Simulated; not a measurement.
# What r²SCAN and HSE06 cost for ZrSi46C48

The system is a supercell of composition ZrSi46C48 with a charge of −2 per cell. A run at the HSE06 level (95 atoms, 1×1×1 shifted k mesh) finished in 3.4 min, on 8 threads of an Intel Xeon Platinum 8259CL (Cascade Lake). Every run below took under five minutes.

Cell: 95 atoms, edges of 10.718, 10.718 and 10.129 Å, angles of 90°, 90° and 120°, 10.61 Å³ per atom. Single points with forces, run with an electronic-structure code. Settings: a 1×1×1 shifted k mesh; no spin polarisation. Each run used 8 threads of an Intel Xeon Platinum 8259CL (Cascade Lake).
- r²SCAN (plane waves to 500 eV with PAW (an earlier set)): 21 s; gap 0.16 eV, largest force 0.219 eV/Å
- HSE06 (plane waves to 420 eV with PAW (an earlier set)): 3.4 min; gap 0.48 eV, largest force 0.202 eV/Å

No cost ratio is given, since the runs differ in settings.

The HSE06 run was launched with `dft run input.yaml --threads 8 --pin off --max-ram 19783MiB --backend cpu --events-out ev --progress --plain --runs-dir out`.

Times are wall-clock times, each measured once on a shared host, where other jobs can slow it. The program was a development build of December 2026, and later builds may differ in speed. Gaps lie between the cell's highest filled and lowest empty level on the k mesh. The results hold for the settings shown, and need not be converged.
